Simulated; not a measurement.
The cost of calculations on CH4AlBCl

CH4AlBCl has 8 atoms, and is taken here with a charge of +1 and with spin multiplicity 1. A run at the r²SCAN-D4/def2-SVP level (84 basis functions) needed 1.9 s, on 2 threads of an Intel Xeon Platinum 8259CL (Cascade Lake). Every run below took under ten seconds.

Neighbour distances include: Al–Cl 1.98 Å, Al–C 1.99 Å, Al–B 2.31 Å, B–C 1.56 Å. Single points, run with an electronic-structure code. Each run used 2 threads of an Intel Xeon Platinum 8259CL (Cascade Lake).

Method     Basis                    Energy (hartree)  HOMO–LUMO gap (eV)  Wall time  Notes
r²SCAN-D4  def2-SVP (84 functions)  −767.36735        4.42                1.9 s      no search from other starts
HF         STO-3G (32 functions)    −757.57829        –                   0.18 s

No cost ratio is given, since the runs differ in settings.

The r²SCAN-D4/def2-SVP run was launched with:
    dft run input.yaml --threads 2 --pin off --max-ram 4350MiB --events-out events.jsonl --progress --plain --runs-dir runs

Each time is the wall time of a single run on a host shared with other jobs, which makes it rough. The program was a development build of December 2026, and later builds may differ in speed. Unless noted, its times include a search for a lower state from other starts. The results hold for the settings shown, and need not be converged.
